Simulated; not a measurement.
What PBE and r²SCAN cost for CsB3N3

The system is a crystal of composition CsB3N3. A run at the r²SCAN level (7 atoms, 12×12×4 k mesh) needed 3.4 min, on 1 thread of an Arm Neoverse V2.

Cell: 7 atoms, space group P-62m, edges of 4.369, 4.369 and 9.624 Å, angles of 90°, 90° and 120°, 22.72 Å³ per atom. Single points with forces and stress, run with an electronic-structure code. Settings: no spin polarisation. Hardware for each run: 1 thread of an Arm Neoverse V2.

Method  Basis        k mesh   Gap (eV)  Pressure (GPa)  Wall time  Notes
PBE     PAW, 420 eV  6×6×2    none      0.1             5.2 s
r²SCAN  PAW, 500 eV  12×12×4  none      −1.2            3.4 min    also bands on a path, DOS, Bader charges, populations and fields on a grid

No cost ratio is given, since the runs differ in settings.

The r²SCAN run was launched with:
    dft run input.yaml --threads 1 --pin off --max-ram 2560MiB --backend cpu --events-out ev --progress --plain --runs-dir out

Times are wall-clock times, each measured once on a shared host, where other jobs can slow it. The times of the program are those of a development build of December 2026. Results belong to these settings; their convergence is not shown here.
